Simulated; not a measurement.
# What PBE and MP2 cost for Nb3Te4

Nb3Te4 has 7 atoms, and is taken here with a charge of +1 and with spin multiplicity 3, which need not be its ground state. A run at the MP2/def2-TZVP level (320 basis functions) finished in 3.6 min, on 6 threads of an Intel Xeon at 2.5 GHz, building on an earlier run. Every run below took under five minutes.

Neighbour distances: Nb–Te 2.67 to 2.82 Å, Nb–Nb 2.57 to 2.80 Å. Single points, computed with an electronic-structure code. Settings: unrestricted; no search from other starts. Each one ran with 6 threads of an Intel Xeon at 2.5 GHz.

| Method | Basis | Energy (hartree) | Correlation energy (hartree) | Wall time | Notes |
| --- | --- | --- | --- | --- | --- |
| PBE-D4 | def2-TZVP (320 functions) | −1243.23242 | – | 34 s | core potential; started from an earlier run |
| r²SCAN-D4 | def2-TZVP (320 functions) | −1243.66430 | – | 71 s | core potential; started from an earlier run |
| HF | STO-3G (189 functions) | −37336.94725 | – | 1.9 min |  |
| HSE06-D4 | def2-TZVP (320 functions) | −1243.15073 | – | 76 s | core potential; started from an earlier run |
| PBE0-D4 | def2-TZVP (320 functions) | −1243.15631 | – | 1.9 min | core potential; started from an earlier run |
| B2PLYP | def2-TZVP (320 functions) | −1242.16045 | – | 3.1 min | 16 frozen orbitals; core potential; started from an earlier run |
| MP2 | def2-TZVP (320 functions) | −1240.18170 | −3.05314 | 3.6 min | 16 frozen orbitals; core potential; started from an earlier run |

No ratio to PBE-D4/def2-TZVP is drawn for the higher levels, because of a start from an earlier run. ⟨S²⟩ of the unrestricted determinant reaches 2.90, against 2.00 for a pure spin state.

The MP2/def2-TZVP run was launched with `dft run in.yaml --threads 6 --pin off --events-out ev --progress --plain --max-ram 7833MiB`.

Times are wall-clock times, each measured once on a host shared with other jobs, which makes it rough. The program was a development build of December 2026, and later builds may differ in speed. Results belong to these settings; their convergence is not shown here.
